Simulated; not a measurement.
# K: results and run times by method

The system is a crystal of composition K. A run at the r²SCAN level (6 atoms, 6×6×6 k mesh) finished in 11 min, on 1 thread of an Arm Neoverse N1.

Cell: 6 atoms, space group P6_3/mmc, edges of 8.158, 8.158 and 7.719 Å, angles of 90°, 90° and 120°, 74.15 Å³ per atom. Single points with forces, stress, bands on a path, DOS, Bader charges, populations and fields on a grid, run with an electronic-structure code. Settings: a 6×6×6 k mesh; no spin polarisation. Hardware for each run: 1 thread of an Arm Neoverse N1.

| Method | Basis | Gap (eV) | Pressure (GPa) | Wall time |
| --- | --- | --- | --- | --- |
| PBE | PAW, 420 eV | none | 0.0 | 4.9 min |
| r²SCAN | PAW, 500 eV | none | 0.1 | 11 min |

No ratio is drawn from the two times, since the runs differ in settings.

The r²SCAN run was launched with `dft run input.yaml --threads 1 --pin off --max-ram 2560MiB --backend cpu --events-out ev --progress --plain --runs-dir out`.

Times are wall-clock times, each measured once on a shared host, where other jobs can slow it. The program was a development build of December 2026, and later builds may differ in speed. Results belong to these settings; their convergence is not shown here.
